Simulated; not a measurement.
# The cost of calculations on CBCl

CBCl has 3 atoms, and is taken here as neutral and with spin multiplicity 3, which need not be its ground state. A run at the CCSDT(Q)/cc-pVDZ level (46 basis functions) finished in 2.3 min, on 1 thread of an Intel Xeon at 2.5 GHz. Every run below took under five minutes.

Neighbour distances: B–Cl 1.67 Å, B–C 1.46 Å. Single points, computed with an electronic-structure code. Settings: cc-pVDZ (46 functions). Each one ran with 1 thread of an Intel Xeon at 2.5 GHz.

| Method | Energy (hartree) | Correlation energy (hartree) | Dipole (D) | Wall time | Notes |
| --- | --- | --- | --- | --- | --- |
| PBE | −522.71350 | – | – | 13 s | unrestricted |
| r²SCAN | −522.92476 | – | 3.30 | 26 s | unrestricted; also forces |
| HF | −521.93047 | – | – | 7.5 s | unrestricted |
| B3LYP | −523.00997 | – | – | 8.1 s | unrestricted |
| HSE06 | −522.74740 | – | – | 9.5 s | unrestricted |
| r²SCAN0 | −522.91608 | – | – | 14 s | unrestricted |
| B2PLYP | −522.77692 | – | – | 15 s | 7 frozen orbitals; unrestricted |
| MP2 | −522.20823 | −0.27776 | – | 6.5 s | 7 frozen orbitals; unrestricted |
| RPA@PBE | −522.39868 | −0.49281 | – | 22 s | 7 frozen orbitals; unrestricted |
| SC-NEVPT2(10,7) | −522.19300 | – | – | 45 s | frozen core; restricted open-shell |
| CCSD(T) | −522.25295 | −0.32249 | – | 35 s | 7 frozen orbitals; unrestricted; also forces |
| CCSDT(Q) | −522.25526 | −0.32479 | – | 2.3 min | 7 frozen orbitals; unrestricted |

No ratio to PBE is drawn for the higher levels, because of different settings or searches for a lower state. CCSDT(Q) lies 2.31 millihartree below CCSD(T). A busy host probably lengthened these runs.

The CCSDT(Q) run was launched with `dft run in.yaml --threads 1 --pin off --events-out ev --progress --plain --max-ram 2393MiB`.

Each time is the wall time of a single run on a shared host, where other jobs can slow it. The program was a development build of December 2026, and later builds may differ in speed. Unless noted, its times include a search for a lower state from other starts. The results hold for the settings shown, and need not be converged.
